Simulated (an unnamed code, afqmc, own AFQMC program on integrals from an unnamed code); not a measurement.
# Timings for AlSiH: PBE, full CI and more

AlSiH has 3 atoms, and is taken here with a charge of +1 and with spin multiplicity 2. A run at the full CI/cc-pVDZ level (41 basis functions) took 13 s in the unnamed code, on one NVIDIA H100 GPU and 1 thread of an AMD EPYC 7R13 (Zen 3).

Neighbour distances: Al–Si 2.65 Å, Si–H 1.54 Å. Single points, run with the unnamed code.

| Method | Basis | Energy (hartree) | Correlation energy (hartree) | Wall time | Hardware | Notes |
| --- | --- | --- | --- | --- | --- | --- |
| PBE | 6-31G (28 functions) | −531.81797 | – | 1.6 s | 1 thread, Intel Xeon 6975P-C (Granite Rapids) | unrestricted |
| r²SCAN | 6-31G (28 functions) | −532.03730 | – | 3.4 s | 1 thread, Intel Xeon 6975P-C (Granite Rapids) | unrestricted |
| HF | 6-31G (28 functions) | −531.05167 | – | 0.39 s | 1 thread, Intel Xeon 6975P-C (Granite Rapids) | unrestricted |
| B3LYP | 6-31G (28 functions) | −532.14619 | – | 1.7 s | 1 thread, Intel Xeon 6975P-C (Granite Rapids) | unrestricted |
| PBE0 | 6-31G (28 functions) | −531.86414 | – | 1.6 s | 1 thread, Intel Xeon 6975P-C (Granite Rapids) | unrestricted |
| ωB97M-V | 6-31G (28 functions) | −532.07214 | – | 6.0 s | 1 thread, Intel Xeon 6975P-C (Granite Rapids) | unrestricted |
| PBE-QIDH | 6-31G (28 functions) | −531.65150 | – | 1.8 s | 1 thread, Intel Xeon 6975P-C (Granite Rapids) | 10 frozen orbitals; unrestricted |
| MP2 | 6-31G (28 functions) | −531.10526 | −0.05359 | 0.57 s | 1 thread, Intel Xeon 6975P-C (Granite Rapids) | 10 frozen orbitals; unrestricted; also forces |
| RPA@PBE | 6-31G (28 functions) | −531.18610 | −0.14827 | 3.0 s | 1 thread, Intel Xeon 6975P-C (Granite Rapids) | 10 frozen orbitals; unrestricted |
| SC-NEVPT2(5,6) | 6-31G (28 functions) | −531.11903 | – | 1.7 s | 1 thread, Intel Xeon 6975P-C (Granite Rapids) | frozen core; restricted open-shell; also forces |
| CCSD(T) | 6-31G (28 functions) | −531.13678 | −0.08511 | 2.3 s | 1 thread, Intel Xeon 6975P-C (Granite Rapids) | 10 frozen orbitals; unrestricted |
| CCSDT | 6-31G (28 functions) | −531.14402 | −0.10039 | 27 s | 1 thread, Intel Xeon at 2.6 GHz | no frozen orbitals; restricted open-shell |
| CCSDT(Q) | 6-31G (28 functions) | −531.13731 | −0.08563 | 4.2 s | 1 thread, Intel Xeon 6975P-C (Granite Rapids) | 10 frozen orbitals; unrestricted |
| CCSDTQ | 6-31G (28 functions) | −531.13733 | −0.08566 | 14 s | 1 thread, Intel Xeon 6975P-C (Granite Rapids) | 10 frozen orbitals; unrestricted |
| full CI | 6-31G (28 functions) | −531.13733 | – | 8.5 s | 1 thread, Intel Xeon 6975P-C (Granite Rapids) | 10 frozen orbitals; restricted open-shell |
| full CI | cc-pVDZ (41 functions) | −531.25443 | – | 13 s | 1 × NVIDIA H100 + 1 thread, AMD EPYC 7R13 (Zen 3) | 10 frozen orbitals; restricted open-shell |

No ratio to PBE/6-31G is drawn for the higher levels, because of different hardware or settings or searches for a lower state. CCSDTQ/6-31G lies 0.55 millihartree below CCSD(T)/6-31G.

The geometry is the same as above. Single point, run with afqmc (an in-house AFQMC program). Settings: cc-pVDZ (41 functions); unrestricted; 7 correlated electrons; integrals made beforehand; AFQMC/HF (phaseless, with the HF trial state; statistical error 0.80 millihartree). Result: energy −531.25285 hartree.

Another geometry was used too. Neighbour distances: Al–Si 2.39 Å, Si–H 1.60 Å. Single points, run with the unnamed code. Settings: cc-pVDZ (41 functions); unrestricted.

| Method | Energy (hartree) | Correlation energy (hartree) | Wall time | Hardware | Notes |
| --- | --- | --- | --- | --- | --- |
| PBE | −531.86812 | – | 2.2 s | 1 thread, AMD EPYC 7B13 (Zen 3) |  |
| CCSDTQ | −531.24482 | −0.15335 | 22 s | 1 × NVIDIA H100 + 1 thread, AMD EPYC 7R13 (Zen 3) | 10 frozen orbitals |

No ratio is drawn from the two times, since the runs differ in hardware. Some correlated runs don't start from the lowest Hartree–Fock determinant. ⟨S²⟩ of the unrestricted determinant reaches 1.11, against 0.75 for a pure spin state. The T1 diagnostic reaches 0.092, so coupled cluster is less dependable here than usual.

The full CI/cc-pVDZ run was launched with `dft run in.yaml --threads 1 --pin off --events-out ev --progress --plain --max-ram 24576MiB --backend cuda --devices 0, --max-vram 18GiB`.

Times are wall-clock times, each measured once on a shared host, where other jobs can slow it. Other jobs may have used the GPU too. The unnamed code was a development build of December 2026, and later builds may differ in speed. Unless noted, its times include a search for a lower state from other starts. Results belong to these settings; their convergence is not shown here.
